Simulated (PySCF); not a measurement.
# The cost of calculations on C6H8P

C6H8P (SMILES Cc1c[p-]c(C)c1) has 15 atoms, and is taken here with a charge of −1 and with spin multiplicity 1. An NMR calculation at the PBE0/pcSseg-1 level (166 basis functions) needed 22 s in PySCF, on 1 thread of an Intel Xeon Platinum 8488C (Sapphire Rapids). Every run below took under a minute.

Neighbour distances: C–P 1.76 to 1.77 Å, C–C 1.40 to 1.50 Å, C–H 1.10 to 1.11 Å. NMR calculations, computed with PySCF 2.14.0 (with in-house routines). Settings: pcSseg-1 (166 functions); density fitting. Each run used 1 thread of an Intel Xeon Platinum 8488C (Sapphire Rapids).

| Method | Mean C shielding (ppm) | Mean H shielding (ppm) | HOMO–LUMO gap (eV) | Wall time | Notes |
| --- | --- | --- | --- | --- | --- |
| PBE | 87.8 | 27.89 | 3.95 | 28 s |  |
| PBE0 | 90.3 | 28.00 | 5.64 | 22 s | also field gradients |

No ratio is drawn from the two times, since the runs differ in settings.

Times are wall-clock times, each measured once on a shared host, where other jobs can slow it. Results belong to these settings; their convergence is not shown here.
